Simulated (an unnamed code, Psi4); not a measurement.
# The cost of calculations on C3H4Be

C3H4Be has 8 atoms, and is taken here with a charge of +1 and with spin multiplicity 2. A run at the CCSD(T)/def2-TZVPP level (168 basis functions) needed 73 s in the unnamed code, on 4 threads of an Arm Neoverse V1, building on an earlier run.

Neighbour distances: C–C 1.21 Å, Be–C 1.64 to 1.67 Å, C–H 1.07 to 1.10 Å. Single points, run with the unnamed code. Settings: unrestricted; no search from other starts; started from an earlier run. Each run used 4 threads of an Arm Neoverse V1.

| Method | Basis | Energy (hartree) | Correlation energy (hartree) | Wall time | Notes |
| --- | --- | --- | --- | --- | --- |
| PBE-D4 | def2-TZVP (136 functions) | −130.89357 | – | 2.9 s |  |
| r²SCAN-D4 | def2-TZVP (136 functions) | −130.99994 | – | 15 s |  |
| PBE0-D4 | def2-TZVP (136 functions) | −130.90087 | – | 3.4 s |  |
| CCSD(T) | def2-TZVPP (168 functions) | −130.77652 | −0.54196 | 73 s | 3 frozen orbitals |

No ratio to PBE-D4/def2-TZVP is drawn for r²SCAN-D4/def2-TZVP, PBE0-D4/def2-TZVP or CCSD(T)/def2-TZVPP, because of different settings or a start from an earlier run.

Another geometry was used too. Neighbour distances: C–C 1.21 Å, Be–C 1.66 to 1.72 Å, C–H 1.06 to 1.09 Å. Single points, computed with Psi4 1.11. Settings: def2-SVPD (104 functions); unrestricted. Hardware for each run: 1 thread of an Intel Xeon Platinum 8488C (Sapphire Rapids).

| Method | Energy (hartree) | Correlation energy (hartree) | Notes |
| --- | --- | --- | --- |
| HF | −130.05143 | – |  |
| MP2 | −130.45868 | −0.40725 | 3 frozen orbitals |

The CCSD(T)/def2-TZVPP run was launched with `dft run in.yaml --threads 4 --pin off --events-out ev --progress --plain --max-ram 3916MiB`.

Each time is the wall time of a single run on a host shared with other jobs, which makes it rough. The unnamed code was a development build of December 2026, and later builds may differ in speed. Results belong to these settings; their convergence is not shown here.
